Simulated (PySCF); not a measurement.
# Timings for C5H5F3O: LDA, PBE0 and more

C5H5F3O (SMILES C=COC(=C)C(F)(F)F) has 14 atoms, and is taken here as neutral and with spin multiplicity 1. A TDDFT calculation at the PBE0/def2-SVPD level (232 basis functions) needed 49 s in PySCF, on 1 thread of an Arm Neoverse V2. Every run below took under a minute.

Neighbour distances: C–F 1.34 Å, C–O 1.35 to 1.37 Å, C–C 1.32 to 1.52 Å, C–H 1.07 to 1.08 Å. TDDFT calculations with polarisability, computed with PySCF 2.14.0 (with in-house routines). Settings: density fitting. Hardware for each run: 1 thread of an Arm Neoverse V2.

| Method | Basis | Lowest singlet excitation (eV) | HOMO–LUMO gap (eV) | Wall time | Notes |
| --- | --- | --- | --- | --- | --- |
| LDA | STO-3G (50 functions) | 5.44 | 4.74 | 6.1 s | 1 singlet and 2 triplets; Tamm–Dancoff |
| PBE0 | def2-SVPD (232 functions) | 5.75 | 6.45 | 49 s | 6 singlets and 2 triplets |
| mPW1PW91 | 3-21G (91 functions) | 6.08 | 6.64 | 8.9 s | 1 singlet and 2 triplets |

No ratio to LDA/STO-3G is drawn for PBE0/def2-SVPD or mPW1PW91/3-21G, since the runs differ in settings.

Times are wall-clock times, each measured once on a host shared with other jobs, which makes it rough. Results belong to these settings; their convergence is not shown here.
